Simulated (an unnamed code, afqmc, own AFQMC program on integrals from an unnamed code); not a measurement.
# NO at 16 levels of theory: results, times and hardware

NO has 2 atoms, and is taken here as neutral and with spin multiplicity 4, which need not be its ground state. A run at the CCSD(T)/def2-QZVPP level (114 basis functions) needed 4.1 s in the unnamed code, on 4 threads of an Intel Xeon 6975P-C (Granite Rapids).

Neighbour distances: N–O 1.40 Å. The geometry need not be a minimum. Single points, computed with the unnamed code.

| Method | Basis | Energy (hartree) | Correlation energy (hartree) | Wall time | Hardware | Notes |
| --- | --- | --- | --- | --- | --- | --- |
| PBE | 6-31G (18 functions) | −129.55280 | – | 0.63 s | 1 thread, Arm Neoverse V2 | unrestricted |
| r²SCAN | 6-31G (18 functions) | −129.63176 | – | 0.96 s | 1 thread, Arm Neoverse V2 | unrestricted |
| HF | 6-31G (18 functions) | −129.10320 | – | 0.63 s | 1 thread, Arm Neoverse V2 | unrestricted |
| B3LYP | 6-31G (18 functions) | −129.69137 | – | 0.36 s | 1 thread, Arm Neoverse V2 | unrestricted |
| PBE0 | 6-31G (18 functions) | −129.55245 | – | 0.30 s | 1 thread, Arm Neoverse V2 | unrestricted |
| ωB97M-V | 6-31G (18 functions) | −129.65228 | – | 1.1 s | 1 thread, Arm Neoverse V2 | unrestricted |
| B2PLYP | 6-31G (18 functions) | −129.54885 | – | 0.39 s | 1 thread, Arm Neoverse V2 | 2 frozen orbitals; unrestricted |
| RPA@PBE | 6-31G (18 functions) | −129.35734 | −0.27420 | 1.1 s | 1 thread, Arm Neoverse V2 | 2 frozen orbitals; unrestricted |
| SC-NEVPT2(5,5) | 6-31G (18 functions) | −129.24489 | – | 0.21 s | 1 thread, Arm Neoverse V2 | frozen core; restricted open-shell |
| CCSD(T) | 6-31G (18 functions) | −129.26774 | −0.16454 | 0.48 s | 1 thread, Arm Neoverse V2 | 2 frozen orbitals; unrestricted; also forces |
| CCSD(T) | def2-QZVPP (114 functions) | −129.58094 | −0.37441 | 4.1 s | 4 threads, Intel Xeon 6975P-C (Granite Rapids) | 2 frozen orbitals; unrestricted |
| CCSDT | 6-31G (18 functions) | −129.26859 | −0.16538 | 1.1 s | 1 thread, Arm Neoverse V2 | 2 frozen orbitals; unrestricted |
| CCSDT(Q) | 6-31G (18 functions) | −129.26907 | −0.16587 | 2.6 s | 1 thread, Arm Neoverse V2 | 2 frozen orbitals; unrestricted |
| CCSDTQ | 6-31G (18 functions) | −129.26905 | −0.16585 | 36 s | 1 thread, Arm Neoverse V2 | 2 frozen orbitals; unrestricted |
| full CI | 6-31G (18 functions) | −129.26903 | – | 2.5 min | 1 thread, Arm Neoverse V2 | 2 frozen orbitals; restricted open-shell |
| full CI | 6-31G (18 functions) | −129.26903 | – | 8.5 s | 1 × NVIDIA H100 + 1 thread, AMD EPYC 7R13 (Zen 3) | 2 frozen orbitals; restricted open-shell |

No ratio to PBE/6-31G is drawn for the higher levels, because of different hardware or settings or searches for a lower state. CCSDTQ/6-31G lies 1.31 millihartree below CCSD(T)/6-31G.

The geometry is the same as above. Single points, computed with afqmc (an in-house AFQMC program). Settings: 6-31G (18 functions); unrestricted; 11 correlated electrons; integrals made beforehand.

| Method | Energy (hartree) | Hardware | Notes |
| --- | --- | --- | --- |
| AFQMC/HF | −129.26466 | 1 thread, Arm Neoverse V2 | phaseless, with the HF trial state; statistical error 1.31 millihartree |
| AFQMC/HF | −129.26660 | 1 × NVIDIA H100 + 2 threads, AMD EPYC 7R13 (Zen 3) | phaseless, with the HF trial state; statistical error 1.00 millihartree |

Another geometry was used too. Neighbour distances: N–O 1.67 Å. The geometry need not be a minimum. Single points, run with the unnamed code. Settings: 6-31G (18 functions); unrestricted. Hardware for each run: 1 thread of an Arm Neoverse V2.

| Method | Energy (hartree) | Correlation energy (hartree) | Wall time | Notes |
| --- | --- | --- | --- | --- |
| PBE | −129.55038 | – | 0.39 s |  |
| MP2 | −129.21957 | −0.12042 | 0.12 s | no frozen orbitals; no search from other starts; also forces |

No cost ratio is given, since the runs differ in settings. ⟨S²⟩ of the unrestricted determinant reaches 4.13, against 3.75 for a pure spin state.

The CCSD(T)/def2-QZVPP run was launched with `dft run in.yaml --threads 4 --pin off --events-out ev --progress --plain --max-ram 9574MiB`.

Times are wall-clock times, each measured once on a shared host, where other jobs can slow it. Other jobs may have used the GPU too. The times of the unnamed code are those of a development build of December 2026. Unless noted, its times include a search for a lower state from other starts. The results hold for the settings shown, and need not be converged.
